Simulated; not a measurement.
# What HF and r²SCAN cost for CH4GeLi

CH4GeLi (SMILES [LiH-][Ge][CH3]) has 7 atoms, and is taken here with a charge of −1 and with spin multiplicity 3, which need not be its ground state. A run at the r²SCAN-D4/def2-SVPD level (102 basis functions) finished in 2.6 s, on 2 threads of an Arm Neoverse V2. Every run below took under ten seconds.

Neighbour distances: Ge–C 2.08 Å, Li–Ge 2.48 Å, C–H 1.09 to 1.10 Å, Li–H 1.54 Å. Single points, run with an electronic-structure code. Settings: unrestricted. Hardware for each run: 2 threads of an Arm Neoverse V2.

| Method | Basis | Energy (hartree) | Wall time | Notes |
| --- | --- | --- | --- | --- |
| r²SCAN-D4 | def2-SVPD (102 functions) | −2124.67008 | 2.6 s | no search from other starts |
| HF | STO-3G (32 functions) | −2098.68632 | 0.40 s |  |

No cost ratio is given, since the runs differ in settings.

The r²SCAN-D4/def2-SVPD run was launched with `dft run input.yaml --threads 2 --pin off --max-ram 4350MiB --events-out events.jsonl --progress --plain --runs-dir runs`.

Each time is the wall time of a single run on a host shared with other jobs, which makes it rough. The times of the program are those of a development build of December 2026. Unless noted, its times include a search for a lower state from other starts. The results hold for the settings shown, and need not be converged.
